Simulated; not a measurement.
# The cost of calculations on C12H10

C12H10 (SMILES c1cc2c3c(cccc3c1)CC2) has 22 atoms, and is taken here as neutral and with spin multiplicity 1. A run at the CCSD(T)/def2-TZVPP level (512 basis functions) needed 62 s, on one NVIDIA H100 GPU and 4 threads of an AMD EPYC 7R13 (Zen 3). Every run below took under five minutes.

Neighbour distances: C–C 1.37 to 1.55 Å, C–H 1.08 to 1.09 Å. Single points, run with an electronic-structure code. Hardware for each run: one NVIDIA H100 GPU and 4 threads of an AMD EPYC 7R13 (Zen 3).

| Method | Basis | Energy (hartree) | Correlation energy (hartree) | HOMO–LUMO gap (eV) | Dipole (D) | Wall time | Notes |
| --- | --- | --- | --- | --- | --- | --- | --- |
| BLYP-D4 | def2-TZVPP (512 functions) | −463.32701 | – | 3.33 | – | 6.5 s |  |
| revPBE-D4 | def2-TZVPP (512 functions) | −463.43419 | – | 3.36 | – | 10 s |  |
| B97M-V | def2-TZVPP (512 functions) | −463.51728 | – | 3.64 | – | 9.0 s |  |
| r²SCAN-D4 | def2-TZVPP (512 functions) | −463.21713 | – | 3.59 | 1.01 | 8.0 s | also forces |
| CAM-B3LYP-D4 | def2-TZVPP (512 functions) | −463.23328 | – | 7.12 | – | 4.9 s |  |
| HSE06-D4 | def2-TZVPP (512 functions) | −462.91999 | – | 4.26 | – | 6.5 s |  |
| PBE0-D4 | def2-TZVPP (512 functions) | −462.94784 | – | 5.00 | – | 12 s |  |
| PBE-QIDH | def2-TZVPP (512 functions) | −462.84761 | – | – | – | 7.0 s | 12 frozen orbitals |
| MP2 | def2-QZVPP (984 functions) | −462.44387 | −2.00932 | – | – | 14 s | 12 frozen orbitals |
| RPA@PBE | def2-TZVPP (512 functions) | −463.29080 | −2.97612 | – | – | 7.5 s | 12 frozen orbitals |
| CCSD(T) | def2-TZVPP (512 functions) | −462.44513 | −2.02916 | – | – | 62 s | 12 frozen orbitals |

No ratio to BLYP-D4/def2-TZVPP is drawn for the higher levels, because of different settings or a GPU on a shared host.

The CCSD(T)/def2-TZVPP run was launched with `dft run in.yaml --threads 4 --pin off --events-out ev --progress --plain --max-ram 66560MiB --backend cuda --devices 0, --max-vram 37GiB`.

Each time is the wall time of a single run on a shared host, where other jobs can slow it. Other jobs may have used the GPU too. The times of the program are those of a development build of December 2026. Unless noted, its times include a search for a lower state from other starts. Results belong to these settings; their convergence is not shown here.
